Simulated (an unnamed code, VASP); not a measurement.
# What PBE and r²SCAN cost for Sc4BSb3

The system is a crystal of composition Sc4BSb3. A run at the r²SCAN level (8 atoms, 8×6×6 k mesh) finished in 28 min in VASP, with 1 MPI rank on an Intel Xeon (Emerald Rapids).

Starting cell: 8 atoms, space group Pmm2, edges of 3.524, 7.217 and 7.225 Å, angles of 90°, 22.97 Å³ per atom. Relaxation of cell and atoms, computed with the unnamed code. Settings: plane waves to 420 eV with PAW; a 10×4×4 k mesh; no spin polarisation; PBE. Result: relaxed volume 23.09 Å³/atom, no gap.

Another cell: 8 atoms, space group Pmm2, edges of 3.620, 7.177 and 7.106 Å, angles of 90°, 23.08 Å³ per atom. Single point with forces and stress, run with VASP 6.6.1. Settings: plane waves to 550 eV with PAW (B, Sb, Sc_sv); an 8×6×6 k mesh; no spin polarisation. r²SCAN took 28 min with 1 MPI rank on an Intel Xeon (Emerald Rapids). Result: no gap, pressure 0.2 GPa, largest force 0.144 eV/Å.

The time of r²SCAN includes a first step with PBE, which took 9.1 min.

Each step of the r²SCAN run was launched with `mpirun -np 1 vasp_std > vasp.out`.

Times are wall-clock times, each measured once on a host shared with other jobs, which makes it rough. Results belong to these settings; their convergence is not shown here.
